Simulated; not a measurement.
VNH4O3: results and run times by method

VNH4O3 (SMILES [NH]=[V]([OH])([OH])[OH]) has 9 atoms, and is taken here as neutral and with spin multiplicity 1. A run at the CCSD(T)/def2-TZVPP level (244 basis functions) needed 1.8 min, on 4 threads of an AMD EPYC 9R45 (Zen 5). Every run below took under five minutes.

Neighbour distances: V–O 1.77 to 1.78 Å, V–N 1.60 Å, O–H 0.96 Å, N–H 1.01 Å. Single points, run with an electronic-structure code. Each run used 4 threads of an AMD EPYC 9R45 (Zen 5).

Method      Basis                       Energy (hartree)  Correlation energy (hartree)  HOMO–LUMO gap (eV)  Dipole (D)  Wall time  Notes
LDA         def2-TZVPP (244 functions)  −1222.94727       –                             3.79                –           0.85 s
revPBE-D4   def2-TZVPP (244 functions)  −1226.95925       –                             3.83                –           1.2 s
B97M-V      def2-TZVPP (244 functions)  −1226.78925       –                             4.19                –           3.8 s
r²SCAN-D4   def2-TZVPP (244 functions)  −1226.95619       –                             4.13                1.61        2.2 s      also forces
HSE06-D4    def2-TZVPP (244 functions)  −1226.55164       –                             5.44                –           1.7 s
PBE0-D4     def2-TZVPP (244 functions)  −1226.57227       –                             6.23                –           1.6 s
r²SCAN0-D4  def2-TZVPP (244 functions)  −1226.82955       –                             6.46                –           2.3 s
PBE-QIDH    def2-TZVPP (244 functions)  −1226.42469       –                             –                   –           3.8 s      9 frozen orbitals
MP2         def2-QZVPP (441 functions)  −1226.10252       −1.71726                      –                   –           15 s       9 frozen orbitals
RPA@PBE     def2-TZVPP (244 functions)  −1226.53277       −2.29582                      –                   –           3.1 s      9 frozen orbitals
CCSD(T)     def2-TZVPP (244 functions)  −1225.96775       −1.61276                      –                   –           1.8 min    9 frozen orbitals

At the same numerical settings on the same kind of machine, PBE-QIDH/def2-TZVPP took about 3.1 times as long as revPBE-D4/def2-TZVPP, RPA@PBE/def2-TZVPP about 2.6 times and CCSD(T)/def2-TZVPP about 90 times. No ratio to revPBE-D4/def2-TZVPP is drawn for r²SCAN-D4/def2-TZVPP or MP2/def2-QZVPP, since the runs differ in settings.

Another geometry was used too. Neighbour distances: V–O 1.77 to 1.78 Å, V–N 1.61 Å, O–H 0.96 Å, N–H 1.01 Å. Single points, run with an electronic-structure code.

Method   Basis                       Energy (hartree)  Correlation energy (hartree)  HOMO–LUMO gap (eV)  Dipole (D)  Wall time  Hardware                                            Notes
PBE-D4   def2-TZVPP (244 functions)  −1226.62389       –                             4.09                1.57        5.5 s      2 threads, AMD EPYC 7R13 (Zen 3)                    also forces
MP2      def2-QZVPP (441 functions)  −1226.10859       −1.71784                      –                   –           6.5 s      1 × NVIDIA H100 + 2 threads, AMD EPYC 7R13 (Zen 3)  9 frozen orbitals
CCSD(T)  def2-TZVPP (244 functions)  −1225.97394       −1.61340                      –                   –           5.5 s      1 × NVIDIA H100 + 2 threads, AMD EPYC 7R13 (Zen 3)  9 frozen orbitals

No ratio to PBE-D4/def2-TZVPP is drawn for MP2/def2-QZVPP or CCSD(T)/def2-TZVPP, since the runs differ in hardware and settings.

Neighbour distances at the start: V–O 1.65 to 1.68 Å, V–N 1.59 Å, O–H 0.96 Å, N–H 1.02 Å. Geometry optimisation, run with an electronic-structure code. Settings: def2-TZVP (193 functions). PBE0-D4 took 20 s on one NVIDIA H100 GPU and 2 threads of an AMD EPYC 7R13 (Zen 3). Result: energy −1226.56938 hartree, dipole 1.85 D.

The CCSD(T)/def2-TZVPP (CPU) run was launched with:
    dft run in.yaml --threads 4 --pin off --events-out ev --progress --plain --max-ram 10444MiB

Times are wall-clock times, each measured once on a shared host, where other jobs can slow it. Other jobs may have used the GPU too. The times of the program are those of a development build of December 2026. Unless noted, its times include a search for a lower state from other starts. Results belong to these settings; their convergence is not shown here.
